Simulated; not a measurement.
# What wPBEh and B2PLYP cost for C4H6O2S

C4H6O2S (SMILES O=S1(=O)C=CCC1) has 13 atoms, and is taken here as neutral and with spin multiplicity 3, which need not be its ground state. A run at the B2PLYP/def2-TZVPD level (328 basis functions) took 4.9 s, on one NVIDIA H100 GPU and 2 threads of an AMD EPYC 7R13 (Zen 3). Every run below took under ten seconds.

Neighbour distances: S–O 1.44 Å, C–S 1.75 to 1.80 Å, C–C 1.32 to 1.53 Å, C–H 1.08 to 1.09 Å. Single points, computed with an electronic-structure code. Settings: unrestricted. Each one ran with one NVIDIA H100 GPU and 2 threads of an AMD EPYC 7R13 (Zen 3).

| Method | Basis | Energy (hartree) | Wall time | Notes |
| --- | --- | --- | --- | --- |
| wPBEh | x2c-TZVPPall (312 functions) | −705.43627 | 2.7 s |  |
| B2PLYP | def2-TZVPD (328 functions) | −704.24204 | 4.9 s | 11 frozen orbitals; also forces |

No cost ratio is given, since the runs differ in settings.

The B2PLYP/def2-TZVPD run was launched with `dft run in.yaml --threads 2 --pin off --events-out ev --progress --plain --max-ram 31744MiB --backend cuda --devices 0, --max-vram 18GiB`.

Each time is the wall time of a single run on a shared host, where other jobs can slow it. Other jobs may have used the GPU too. The times of the program are those of a development build of December 2026. Unless noted, its times include a search for a lower state from other starts. The results hold for the settings shown, and need not be converged.
